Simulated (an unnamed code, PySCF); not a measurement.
# The cost of calculations on C5H10B2

C5H10B2 (SMILES BC=C(C)C(B)=C) has 17 atoms, and is taken here as neutral and with spin multiplicity 1. A run at the CCSD(T)/def2-SVP level (148 basis functions) needed 30 s in the unnamed code, on 4 threads of an Arm Neoverse V1.

Neighbour distances: C–C 1.34 to 1.50 Å, B–C 1.53 to 1.55 Å, C–H 1.08 to 1.09 Å, B–H 1.17 Å. NMR calculations, computed with PySCF 2.14.0 (with in-house routines). Settings: pcSseg-1 (169 functions); density fitting. Each one ran with 1 thread of an Arm Neoverse V1.
- BP86: mean C shielding 46.7 ppm, mean H shielding 25.99 ppm, HOMO–LUMO gap 3.12 eV
- PBE0 (also field gradients and a triplet excitation): mean C shielding 51.2 ppm, mean H shielding 26.02 ppm, HOMO–LUMO gap 4.99 eV

Another geometry was used too. Neighbour distances: C–C 1.36 to 1.50 Å, B–C 1.53 to 1.56 Å, C–H 1.09 to 1.10 Å, B–H 1.21 Å. Single points, computed with the unnamed code. Hardware for each run: 4 threads of an Arm Neoverse V1.
- MP2 (def2-TZVPP, 357 functions; 7 frozen orbitals): 11 s; energy −245.56394 hartree, correlation energy −1.01612 hartree
- CCSD(T) (def2-SVP, 148 functions; 7 frozen orbitals): 30 s; energy −245.23273 hartree, correlation energy −0.94994 hartree

No cost ratio is given, since the runs differ in settings.

Neighbour distances: C–C 1.34 to 1.50 Å, B–C 1.53 to 1.55 Å, C–H 1.08 to 1.09 Å, B–H 1.17 Å. Single point, computed with the unnamed code. Settings: def2-SVP (148 functions); no search from other starts. r²SCAN-D4 took 2.0 s on 4 threads of an Arm Neoverse V1. Result: energy −245.81753 hartree.

The CCSD(T)/def2-SVP run was launched with `dft run input.yaml --threads 4 --pin off --max-ram 7830MiB --events-out events.jsonl --progress --plain --runs-dir runs`.

Times are wall-clock times, each measured once on a host shared with other jobs, which makes it rough. The unnamed code was a development build of December 2026, and later builds may differ in speed. Unless noted, its times include a search for a lower state from other starts. Results belong to these settings; their convergence is not shown here.
